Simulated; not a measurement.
# What PBE and PBE0 cost for Li8F8

Li8F8 has 16 atoms, and is taken here with a charge of +1 and with spin multiplicity 2. A run at the PBE0-D4/def2-TZVP level (360 basis functions) took 2.1 min, on 4 threads of an Intel Xeon Platinum 8259CL (Cascade Lake). Every run below took under five minutes.

Neighbour distances: Li–F 1.71 to 1.90 Å, Li–Li 2.38 to 2.52 Å. Single points, run with an electronic-structure code. Settings: def2-TZVP (360 functions); unrestricted; no search from other starts. Each one ran with 4 threads of an Intel Xeon Platinum 8259CL (Cascade Lake).

| Method | Energy (hartree) | Wall time | Notes |
| --- | --- | --- | --- |
| PBE-D4 | −859.02832 | 46 s | started from an earlier run |
| PBE0-D4 | −859.01606 | 2.1 min |  |
| r²SCANh-D4 | −859.54285 | 2.2 min | started from an earlier run |

No ratio to PBE-D4 is drawn for PBE0-D4 or r²SCANh-D4, because of different settings or a start from an earlier run.

The PBE0-D4 run was launched with `dft run in.yaml --threads 4 --pin off --events-out ev --progress --plain --max-ram 8704MiB`.

Times are wall-clock times, each measured once on a shared host, where other jobs can slow it. The program was a development build of December 2026, and later builds may differ in speed. The results hold for the settings shown, and need not be converged.
